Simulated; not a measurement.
# Timings for CH2NSi: PBE and PBE0

CH2NSi has 5 atoms, and is taken here as neutral and with spin multiplicity 2. A geometry optimisation at the PBE0-D4/def2-TZVP level (111 basis functions) took 31 s, on 2 threads of an Intel Xeon at 2.6 GHz. Every run below took under a minute.

Neighbour distances at the start: Si–N 2.24 Å, Si–C 1.75 Å, C–N 1.42 Å, N–H 1.03 Å. Geometry optimisation, computed with an electronic-structure code. Settings: def2-TZVP (111 functions); unrestricted. PBE0-D4 took 31 s on 2 threads of an Intel Xeon at 2.6 GHz. Result: energy −383.25948 hartree, dipole 3.63 D.

Neighbour distances at the start: Si–N 1.70 Å, Si–C 2.12 Å, C–N 1.46 Å, N–H 1.01 Å. Geometry optimisation, run with an electronic-structure code. Settings: def2-SVP (56 functions); unrestricted. PBE-D4 took 12 s on 2 threads of an Intel Xeon at 2.6 GHz. Result: energy −382.97342 hartree, dipole 2.76 D.

The PBE0-D4/def2-TZVP run was launched with `dft run in.yaml --threads 2 --pin off --events-out ev --progress --plain --max-ram 4352MiB`.

Times are wall-clock times, each measured once on a host shared with other jobs, which makes it rough. The program was a development build of December 2026, and later builds may differ in speed. Unless noted, its times include a search for a lower state from other starts. The results hold for the settings shown, and need not be converged.
